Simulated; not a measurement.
# The cost of calculations on H3SeO

H3SeO (SMILES [OH-].[SeH2]) has 5 atoms, and is taken here with a charge of −1 and with spin multiplicity 1. A run at the CCSD(T)/def2-TZVPPD level (148 basis functions) needed 28 s, on 2 threads of an Arm Neoverse V1. Every run below took under a minute.

Neighbour distances: Se–H 1.46 to 1.56 Å, O–H 0.96 Å. No bond of normal length joins HO and H2Se, which come within 2.34 Å. Single points, computed with an electronic-structure code. Each one ran with 2 threads of an Arm Neoverse V1.

| Method | Basis | Energy (hartree) | Correlation energy (hartree) | HOMO–LUMO gap (eV) | Wall time | Notes |
| --- | --- | --- | --- | --- | --- | --- |
| BLYP-D4 | def2-TZVPPD (148 functions) | −2478.64521 | – | – | 1.5 s |  |
| PBE-D4 | def2-TZVPPD (148 functions) | −2478.17586 | – | – | 1.2 s |  |
| B97M-V | def2-TZVPPD (148 functions) | −2478.14709 | – | – | 5.5 s |  |
| r²SCAN-D4 | def2-TZVPPD (148 functions) | −2478.55997 | – | – | 2.5 s |  |
| HF | STO-3G (26 functions) | −2448.78788 | – | – | 0.10 s |  |
| HSE06-D4 | def2-TZVPPD (148 functions) | −2478.24090 | – | – | 1.9 s |  |
| PBE0-D4 | def2-TZVPPD (148 functions) | −2478.24171 | – | 4.45 | 2.2 s |  |
| ωB97M-V | def2-TZVPPD (148 functions) | −2478.43801 | – | – | 7.5 s |  |
| B2PLYP | def2-TZVPPD (148 functions) | −2478.18062 | – | – | 3.1 s | 10 frozen orbitals |
| MP2 | def2-QZVPPD (263 functions) | −2477.38811 | −0.90366 | – | 11 s | 10 frozen orbitals |
| CCSD(T) | def2-TZVPPD (148 functions) | −2477.04672 | −0.61264 | – | 28 s | 10 frozen orbitals |

At the same numerical settings on the same kind of machine, ωB97M-V/def2-TZVPPD took about 6.0 times as long as PBE-D4/def2-TZVPPD, B2PLYP/def2-TZVPPD about 2.5 times and CCSD(T)/def2-TZVPPD about 22 times. No ratio to PBE-D4/def2-TZVPPD is drawn for MP2/def2-QZVPPD, since the runs differ in settings.

The CCSD(T)/def2-TZVPPD run was launched with `dft run in.yaml --threads 2 --pin off --events-out ev --progress --plain --max-ram 5222MiB`.

Times are wall-clock times, each measured once on a shared host, where other jobs can slow it. The times of the program are those of a development build of December 2026. Unless noted, its times include a search for a lower state from other starts. The results hold for the settings shown, and need not be converged.
